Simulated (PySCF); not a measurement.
The cost of calculations on C3GdN3

C3GdN3 has 7 atoms, and is taken here with a charge of −1 and with spin multiplicity 1. A run at the M06-L level (115 basis functions) needed 19 s in PySCF, on 2 threads of an Intel Xeon Platinum 8259CL (Cascade Lake), building on an earlier run. Every run below took under a minute.

Neighbour distances: Gd–C 2.61 Å, C–N 1.17 Å. Single points with forces, computed with PySCF 2.14.0. Settings: Gd lcecp-0-SVP with ECP54, C def2-SVP, N def2-SVP (115 functions); density fitting; 8 f electrons in the core, outside the multiplicity; started from an earlier run. Each one ran with 2 threads of an Intel Xeon Platinum 8259CL (Cascade Lake).

Method  Energy (hartree)  HOMO–LUMO gap (eV)  Wall time
PBE     −308.02637        4.42                15 s
M06-L   −308.32891        5.24                19 s

No cost ratio is given, because of a start from an earlier run.

The M06-L run was launched with:
    OMP_NUM_THREADS=2 python run.py

Times are wall-clock times, each measured once on a host shared with other jobs, which makes it rough. Results belong to these settings; their convergence is not shown here.
